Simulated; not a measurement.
# How long does CCSD(T) take for SnSiH3F2?

SnSiH3F2 (SMILES F[SiH2][SnH][F]) has 7 atoms, and is taken here as neutral and with spin multiplicity 2. A run at the CCSD(T)/def2-SVP level (87 basis functions) finished in 11 s, on 2 threads of an Intel Xeon 6975P-C (Granite Rapids). Every run below took under a minute.

Neighbour distances include: Sn–Si 2.61 Å, Sn–F 1.96 Å, Si–F 1.63 Å, Sn–H 1.74 Å. Single points, run with an electronic-structure code. Settings: unrestricted; core potential. Hardware for each run: 2 threads of an Intel Xeon 6975P-C (Granite Rapids).

| Method | Basis | Energy (hartree) | Correlation energy (hartree) | Wall time | Notes |
| --- | --- | --- | --- | --- | --- |
| MP2 | def2-TZVPP (196 functions) | −704.00480 | −0.92538 | 3.9 s | 11 frozen orbitals |
| CCSD(T) | def2-SVP (87 functions) | −703.30504 | −0.60505 | 11 s | 11 frozen orbitals |

No cost ratio is given, since the runs differ in settings.

Another geometry was used too. Neighbour distances include: Sn–Si 2.76 Å, Sn–F 2.06 Å, Si–F 1.62 Å, Sn–H 1.88 Å. Single point, run with an electronic-structure code. Settings: def2-SVP (87 functions); unrestricted; no search from other starts; core potential. r²SCAN-D4 took 1.4 s on 2 threads of an Intel Xeon 6975P-C (Granite Rapids). Result: energy −705.02309 hartree.

The CCSD(T)/def2-SVP run was launched with `dft run input.yaml --threads 2 --pin off --max-ram 4350MiB --events-out events.jsonl --progress --plain --runs-dir runs`.

Times are wall-clock times, each measured once on a host shared with other jobs, which makes it rough. The program was a development build of December 2026, and later builds may differ in speed. Unless noted, its times include a search for a lower state from other starts. The results hold for the settings shown, and need not be converged.
